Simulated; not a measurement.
# How long does r²SCAN take for InO2?

The system is a crystal of composition InO2. A relaxation of cell and atoms at the r²SCAN level (6 atoms, 8×8×10 k mesh) needed 8.6 min, on 1 thread of an Intel Xeon Platinum 8259CL (Cascade Lake). Every run below took under ten minutes.

Starting cell: 6 atoms, space group Pnnm, edges of 4.364, 5.260 and 3.395 Å, angles of 90°, 12.99 Å³ per atom. Relaxations of cell and atoms, run with an electronic-structure code. Further output: populations. Settings: an 8×8×10 k mesh; spin-polarised. Each one ran with 1 thread of an Intel Xeon Platinum 8259CL (Cascade Lake).

| Method | Basis | Relaxed volume (Å³/atom) | Gap (eV) | Net moment (μB) | Wall time | Notes |
| --- | --- | --- | --- | --- | --- | --- |
| PBE | PAW, 420 eV | 12.96 | 0.03 | 2.00 | 3.5 min |  |
| PBEsol | PAW, 420 eV | 12.42 | none | 2.00 | 4.7 min |  |
| r²SCAN | PAW, 500 eV | 12.45 | 0.53 | 2.00 | 8.6 min | also fields on a grid |

No ratio to PBE is drawn for r²SCAN, since the runs differ in settings.

The r²SCAN run was launched with `dft run input.yaml --threads 1 --pin off --max-ram 2560MiB --backend cpu --events-out ev --progress --plain --runs-dir out`.

Each time is the wall time of a single run on a host shared with other jobs, which makes it rough. The times of the program are those of a development build of December 2026. With spin, its times can include a search for a lower state. Gaps are read on the k mesh, which can miss the band edges. Some runs may not have reached the lowest state. Results belong to these settings; their convergence is not shown here.
